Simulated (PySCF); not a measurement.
# C6H11As: results and run times by method

C6H11As (SMILES CC#CC(C)[AsH]C) has 18 atoms, and is taken here as neutral and with spin multiplicity 1. An NMR calculation at the PBE0/pcSseg-1 level (198 basis functions) needed 24 s in PySCF, on 1 thread of an Arm Neoverse V2. Every run below took under a minute.

Neighbour distances: C–As 1.97 to 2.01 Å, C–C 1.21 to 1.53 Å, As–H 1.53 Å, C–H 1.10 Å. NMR calculations, computed with PySCF 2.14.0 (with in-house routines). Settings: pcSseg-1 (198 functions); density fitting. Each one ran with 1 thread of an Arm Neoverse V2.
- PBE: 34 s; mean C shielding 141.7 ppm, mean H shielding 29.42 ppm, HOMO–LUMO gap 5.16 eV
- PBE0 (continuum solvent, dichloromethane): 24 s; mean C shielding 146.7 ppm, mean H shielding 29.44 ppm, HOMO–LUMO gap 7.19 eV

No ratio is drawn from the two times, since the runs differ in settings.

Times are wall-clock times, each measured once on a shared host, where other jobs can slow it. Results belong to these settings; their convergence is not shown here.
